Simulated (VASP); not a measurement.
# Timings for RbSbTe: PBE and r²SCAN

The system is a crystal of composition RbSbTe. A run at the r²SCAN level (6 atoms, 7×7×4 k mesh) needed 9.9 min in VASP, with 1 MPI rank on an AMD EPYC (Zen 5).

Cell: 6 atoms, space group P4/nmm, edges of 5.031, 5.031 and 8.998 Å, angles of 90°, 37.96 Å³ per atom. Single point with forces and stress, computed with VASP 6.6.1. Settings: plane waves to 550 eV with PAW (Rb_sv, Sb, Te); a 7×7×4 k mesh; no spin polarisation. r²SCAN took 9.9 min with 1 MPI rank on an AMD EPYC (Zen 5). Result: no gap, pressure 4.7 GPa, largest force 0.274 eV/Å.

The time of r²SCAN includes a first step with PBE, which took 2.1 min.

Another cell: 6 atoms, space group P4/nmm, edges of 4.690, 4.690 and 9.836 Å, angles of 90°, 36.06 Å³ per atom. Single point with forces and stress, computed with VASP 6.6.1. Settings: plane waves to 500 eV with PAW (Rb_sv, Sb, Te); a 7×7×4 k mesh; no spin polarisation. PBE took 1.9 min with 1 MPI rank on an Intel Xeon. Result: no gap, pressure 1.3 GPa, largest force 0.752 eV/Å.

The forces show that the atoms are well away from equilibrium.

Each step of the r²SCAN run was launched with `mpirun -np 1 vasp_std > vasp.out`.

Times are wall-clock times, each measured once on a host shared with other jobs, which makes it rough. Results belong to these settings; their convergence is not shown here.
